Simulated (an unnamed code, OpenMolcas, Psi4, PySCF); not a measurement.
# Timings for SiNH5: PBE, CCSD(T) and more

SiNH5 (SMILES N[SiH3]) has 7 atoms, and is taken here as neutral and with spin multiplicity 3, which need not be its ground state. A run at the CCSD(T)/def2-TZVP level (98 basis functions) finished in Psi4, on 1 thread of an Intel Xeon at 2.5 GHz (Skylake/Cascade Lake).

Neighbour distances: Si–N 1.72 Å, Si–H 1.46 to 1.47 Å, N–H 1.01 Å. Single points, run with the unnamed code. Settings: STO-3G (19 functions); unrestricted. Each one ran with 1 thread of an Arm Neoverse V2.

| Method | Energy (hartree) | Correlation energy (hartree) | Wall time | Notes |
| --- | --- | --- | --- | --- |
| PBE | −342.56101 | – | 2.0 s |  |
| SVWN5 | −341.09814 | – | 1.2 s |  |
| r²SCAN | −342.75031 | – | 4.5 s |  |
| HF | −341.89242 | – | 0.12 s |  |
| B3LYP | −342.80463 | – | 2.0 s |  |
| PBE0 | −342.61758 | – | 1.9 s |  |
| ωB97M-V | −342.79610 | – | 28 s |  |
| B2PLYP | −342.54471 | – | 2.2 s | 6 frozen orbitals |
| MP2 | −341.96441 | −0.07199 | 0.14 s | 6 frozen orbitals |
| RPA@PBE | −342.06960 | −0.20191 | 2.4 s | 6 frozen orbitals |
| CCSD(T) | −342.00016 | −0.10773 | 0.24 s | 6 frozen orbitals |
| CCSDT | −342.00065 | −0.10823 | 0.83 s | 6 frozen orbitals |
| CCSDT(Q) | −342.00069 | −0.10827 | 1.1 s | 6 frozen orbitals |
| CCSDTQ | −342.00071 | −0.10828 | 41 s | 6 frozen orbitals |
| full CI | −342.00070 | – | 15 s | 6 frozen orbitals |

No ratio to PBE is drawn for the higher levels, because of different settings or searches for a lower state. CCSDTQ lies 0.55 millihartree below CCSD(T).

Another geometry was used too. Neighbour distances: Si–N 1.72 Å, Si–H 1.49 Å, N–H 1.01 Å. Single points, computed with Psi4 1.11. Settings: def2-TZVP (98 functions); unrestricted.

| Method | Energy (hartree) | Correlation energy (hartree) | Dipole (D) | Hardware | Notes |
| --- | --- | --- | --- | --- | --- |
| PBE | −346.86488 | – | 1.03 | 1 thread, Intel Xeon at 2.5 GHz (Skylake/Cascade Lake) |  |
| TPSS | −347.12586 | – | 1.02 | 1 thread, Intel Xeon at 2.5 GHz (Skylake/Cascade Lake) | also forces |
| HF | −346.14212 | – | 0.49 | 1 thread, Intel Xeon at 2.5 GHz (Skylake/Cascade Lake) |  |
| B3LYP | −347.11462 | – | 0.82 | 1 thread, Intel Xeon at 2.5 GHz (Skylake/Cascade Lake) | also forces |
| DSD-PBEP86 | −346.68477 | – | – | 1 thread, Intel Xeon Platinum 8488C (Sapphire Rapids) | 6 frozen orbitals; density fitting for correlation |
| MP2 | −346.44632 | −0.30420 | – | 1 thread, Intel Xeon at 2.5 GHz (Skylake/Cascade Lake) | 6 frozen orbitals |
| MP3 | −346.48106 | −0.33894 | – | 1 thread, Intel Xeon Platinum 8488C (Sapphire Rapids) | 6 frozen orbitals |
| CCSD(T) | −346.50162 | −0.35951 | – | 1 thread, Intel Xeon at 2.5 GHz (Skylake/Cascade Lake) | 6 frozen orbitals |

MP2 gives 85 % of the correlation energy of CCSD(T). The T1 diagnostic reaches 0.051, so coupled cluster is less dependable here than usual.

The geometry is the same as just above. Single points, computed with PySCF 2.14.0. Settings: def2-TZVP (98 functions); unrestricted. Hardware for each run: 1 thread of an Arm Neoverse V1.

| Method | Energy (hartree) | Dipole (D) | Notes |
| --- | --- | --- | --- |
| PBE | −346.86488 | 1.03 |  |
| r²SCAN | −347.02802 | 0.94 |  |
| PBE0 | −346.89284 | 1.11 |  |
| B2PLYP | −346.90316 | – | 6 frozen orbitals |

The geometry is the same as just above. Single points, computed with OpenMolcas 26.06. Settings: def2-TZVP (98 functions); unrestricted. Each run used 1 thread of an Intel Xeon Platinum 8259CL (Cascade Lake).

| Method | Energy (hartree) | Dipole (D) |
| --- | --- | --- |
| PBE | −346.86488 | 1.03 |
| r²SCAN | −347.02803 | 0.94 |
| HF | −346.14212 | 0.49 |
| PBE0 | −346.89284 | 1.11 |

The CCSD(T)/def2-TZVP run was launched with `python job.py`.

Times are wall-clock times, each measured once on a host shared with other jobs, which makes it rough. The unnamed code was a development build of December 2026, and later builds may differ in speed. Unless noted, its times include a search for a lower state from other starts. The results hold for the settings shown, and need not be converged.
